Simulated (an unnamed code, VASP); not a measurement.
# RbAlH4 at 2 levels of theory: results, times and hardware

The system is a crystal of composition RbAlH4. A relaxation of cell and atoms at the r²SCAN+rVV10 level (6 atoms, 6×6×4 k mesh) finished in 8.9 min in VASP, with 1 MPI rank on an Intel Xeon.

Starting cell: 6 atoms, space group P4/mmm, edges of 3.629, 3.629 and 5.578 Å, angles of 90°, 12.24 Å³ per atom. Relaxation of cell and atoms, computed with VASP 6.6.1. Settings: plane waves to 550 eV with PAW (Al, H, Rb_sv); a 6×6×4 k mesh; no spin polarisation. r²SCAN+rVV10 took 8.9 min with 1 MPI rank on an Intel Xeon. Result: relaxed volume 12.25 Å³/atom, gap 2.92 eV.

The time of r²SCAN+rVV10 includes a first relaxation with PBE, which took 64 s.

Another cell: 6 atoms, space group P4/mmm, edges of 3.660, 3.660 and 5.766 Å, angles of 90°, 12.88 Å³ per atom. Single point with analysis of states, computed with the unnamed code. Settings: plane waves to 420 eV with PAW; an 8×8×6 k mesh; no spin polarisation; started from an earlier run. PBE result: gap 2.30 eV.

Each step of the r²SCAN+rVV10 run was launched with `mpirun -np 1 vasp_std > vasp.out`.

Times are wall-clock times, each measured once on a shared host, where other jobs can slow it. The unnamed code was a development build of December 2026. Gaps are read on the k mesh, which can miss the band edges. Results belong to these settings; their convergence is not shown here.
